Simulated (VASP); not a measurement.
# TiPd2: results and run times by method

The system is a crystal of composition TiPd2. A run at the r²SCAN level (3 atoms, 11×11×11 k mesh) needed 23 min in VASP, with 1 MPI rank on an AMD EPYC (Zen 5).

Cell: 3 atoms, space group Immm, edges of 4.901 Å, angles of 143.2°, 139.2° and 56.1°, 15.23 Å³ per atom. Single points with forces and stress, run with VASP 6.6.1. Settings: an 11×11×11 k mesh; no spin polarisation.
- LDA (plane waves to 520 eV with PAW (Pd, Ti_sv); also fields on a grid): 22 min with 1 MPI rank on an Intel Xeon Platinum 8259CL (Cascade Lake); no gap, pressure −9.0 GPa, largest force 0.052 eV/Å
- PBEsol (plane waves to 520 eV with PAW (Pd, Ti_sv); also fields on a grid): 18 min with 1 MPI rank on an Intel Xeon Platinum 8259CL (Cascade Lake); no gap, pressure −4.3 GPa, largest force 0.003 eV/Å
- r²SCAN (plane waves to 550 eV with PAW (Pd, Ti_sv)): 23 min with 1 MPI rank on an AMD EPYC (Zen 5); no gap, pressure 0.2 GPa, largest force 0.026 eV/Å

No ratio to LDA is drawn for r²SCAN, since the runs differ in hardware and settings. The time of r²SCAN includes a first step with PBE, which took 4.9 min.

Each step of the r²SCAN run was launched with `mpirun -np 1 vasp_std > vasp.out`.

Times are wall-clock times, each measured once on a host shared with other jobs, which makes it rough. The results hold for the settings shown, and need not be converged.
